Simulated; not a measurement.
# C5H4N2: results and run times by method

C5H4N2 (SMILES C#Cc1c[nH]cn1) has 11 atoms, and is taken here as neutral and with spin multiplicity 1. A run at the CCSD(T)/def2-SVP level (118 basis functions) took 26 s, on 2 threads of an Intel Xeon at 2.7 GHz. Every run below took under a minute.

Neighbour distances: C–N 1.31 to 1.38 Å, C–C 1.21 to 1.42 Å, N–H 1.01 Å, C–H 1.07 to 1.09 Å. Single points, run with an electronic-structure code. Each one ran with 2 threads of an Intel Xeon at 2.7 GHz.

| Method | Basis | Energy (hartree) | Correlation energy (hartree) | Wall time | Notes |
| --- | --- | --- | --- | --- | --- |
| MP2 | def2-TZVPP (273 functions) | −301.77111 | −1.16859 | 20 s | 7 frozen orbitals |
| CCSD(T) | def2-SVP (118 functions) | −301.29682 | −1.03177 | 26 s | 7 frozen orbitals |

No ratio is drawn from the two times, since the runs differ in settings.

Another geometry was used too. Neighbour distances: C–N 1.30 to 1.37 Å, C–C 1.20 to 1.41 Å, N–H 1.01 Å, C–H 1.05 to 1.07 Å. Single point, computed with an electronic-structure code. Settings: def2-SVP (118 functions); no search from other starts. r²SCAN-D4 took 2.6 s on 2 threads of an Intel Xeon at 2.7 GHz. Result: energy −301.97009 hartree, HOMO–LUMO gap 4.88 eV.

The CCSD(T)/def2-SVP run was launched with `dft run input.yaml --threads 2 --pin off --max-ram 5220MiB --events-out events.jsonl --progress --plain --runs-dir runs`.

Times are wall-clock times, each measured once on a shared host, where other jobs can slow it. The program was a development build of December 2026, and later builds may differ in speed. Unless noted, its times include a search for a lower state from other starts. Results belong to these settings; their convergence is not shown here.
